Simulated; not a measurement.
# BSiH5OF: results and run times by method

BSiH5OF (SMILES B[OH+][SiH2]F) has 9 atoms, and is taken here with a charge of +1 and with spin multiplicity 1. A run at the CCSD(T)/def2-TZVP level (160 basis functions) needed 11 s, on 2 threads of an Intel Xeon 6975P-C (Granite Rapids). Every run below took under a minute.

Neighbour distances include: Si–F 1.59 Å, Si–O 1.83 Å, B–O 1.37 Å, Si–H 1.44 Å. Single points, computed with an electronic-structure code. Each run used 2 threads of an Intel Xeon 6975P-C (Granite Rapids).
- r²SCAN-D4 (def2-SVP, 85 functions; no search from other starts): 0.66 s; energy −491.83661 hartree, HOMO–LUMO gap 7.24 eV
- HF (STO-3G, 29 functions): 0.14 s; energy −484.67223 hartree

No ratio is drawn from the two times, since the runs differ in settings.

Another geometry was used too. Neighbour distances include: Si–F 1.59 Å, Si–O 1.85 Å, B–O 1.42 Å, Si–H 1.47 Å. Single point, run with an electronic-structure code. Settings: def2-TZVP (160 functions). CCSD(T) (8 frozen orbitals) took 11 s on 2 threads of an Intel Xeon 6975P-C (Granite Rapids). Result: energy −491.52478 hartree, correlation energy −0.74119 hartree.

The CCSD(T)/def2-TZVP run was launched with `dft run input.yaml --threads 2 --pin off --max-ram 4350MiB --events-out events.jsonl --progress --plain --runs-dir runs`.

Times are wall-clock times, each measured once on a host shared with other jobs, which makes it rough. The times of the program are those of a development build of December 2026. Unless noted, its times include a search for a lower state from other starts. Results belong to these settings; their convergence is not shown here.
